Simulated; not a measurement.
# CH5NTe: results and run times by method

CH5NTe (SMILES NC[TeH]) has 8 atoms, and is taken here as neutral and with spin multiplicity 3, which need not be its ground state. A run at the BHLYP/x2c-TZVPPall level (192 basis functions) finished in 15 s, on 2 threads of an Arm Neoverse V1. Every run below took under a minute.

Neighbour distances include: C–Te 2.17 Å, C–N 1.44 Å, Te–H 1.66 Å, N–H 1.01 Å. Single point with forces, computed with an electronic-structure code. Settings: x2c-TZVPPall (192 functions); restricted open-shell. BHLYP took 15 s on 2 threads of an Arm Neoverse V1. Result: energy −6889.63383 hartree, dipole 1.52 D.

Another geometry was used too. Neighbour distances include: C–Te 2.17 Å, C–N 1.44 Å, Te–H 1.65 Å, N–H 1.01 Å. Single point, computed with an electronic-structure code. Settings: def2-SVP (79 functions); unrestricted; no search from other starts; core potential. r²SCAN-D4 took 5.1 s on 1 thread of an Arm Neoverse V1. Result: energy −363.69895 hartree.

The BHLYP/x2c-TZVPPall run was launched with `dft run in.yaml --threads 2 --pin off --events-out ev --progress --plain --max-ram 4352MiB`.

Times are wall-clock times, each measured once on a host shared with other jobs, which makes it rough. The program was a development build of December 2026, and later builds may differ in speed. Unless noted, its times include a search for a lower state from other starts. The results hold for the settings shown, and need not be converged.
